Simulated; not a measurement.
# Ga2NH3ClF at 2 levels of theory: results, times and hardware

Ga2NH3ClF (SMILES [NH2][GaH-]([Cl])[Ga+][F]) has 8 atoms, and is taken here as neutral and with spin multiplicity 1. A run at the r²SCAN-D4/def2-SVP level (125 basis functions) took 1.3 s, on 2 threads of an Intel Xeon 6975P-C (Granite Rapids). Every run below took under ten seconds.

Neighbour distances include: Ga–Ga 2.88 Å, Ga–Cl 2.06 Å, Ga–F 1.80 Å, Ga–N 1.85 Å. Single points, run with an electronic-structure code. Hardware for each run: 2 threads of an Intel Xeon 6975P-C (Granite Rapids).
- r²SCAN-D4 (def2-SVP, 125 functions; no search from other starts): 1.3 s; energy −4465.55951 hartree, HOMO–LUMO gap 4.04 eV
- HF (STO-3G, 58 functions): 0.80 s; energy −4409.91798 hartree

No ratio is drawn from the two times, since the runs differ in settings.

The r²SCAN-D4/def2-SVP run was launched with `dft run input.yaml --threads 2 --pin off --max-ram 4350MiB --events-out events.jsonl --progress --plain --runs-dir runs`.

Each time is the wall time of a single run on a host shared with other jobs, which makes it rough. The times of the program are those of a development build of December 2026. Unless noted, its times include a search for a lower state from other starts. The results hold for the settings shown, and need not be converged.
